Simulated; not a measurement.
# Timings for C6H8FN: HF and r²SCAN

C6H8FN (SMILES N#CCC1CCC1F) has 16 atoms, and is taken here as neutral and with spin multiplicity 1. A run at the r²SCAN-D4/def2-SVP level (152 basis functions) finished in 2.5 s, on 4 threads of an Arm Neoverse V1.

Neighbour distances: C–F 1.37 Å, C–N 1.14 Å, C–C 1.44 to 1.54 Å, C–H 1.09 Å. Single points, run with an electronic-structure code. Each run used 4 threads of an Arm Neoverse V1.

| Method | Basis | Energy (hartree) | Wall time | Notes |
| --- | --- | --- | --- | --- |
| r²SCAN-D4 | def2-SVP (152 functions) | −387.49567 | 2.5 s | no search from other starts |
| HF | STO-3G (48 functions) | −380.85189 | 0.22 s |  |

No ratio is drawn from the two times, since the runs differ in settings.

The r²SCAN-D4/def2-SVP run was launched with `dft run input.yaml --threads 4 --pin off --max-ram 7830MiB --events-out events.jsonl --progress --plain --runs-dir runs`.

Each time is the wall time of a single run on a shared host, where other jobs can slow it. The times of the program are those of a development build of December 2026. Unless noted, its times include a search for a lower state from other starts. Results belong to these settings; their convergence is not shown here.
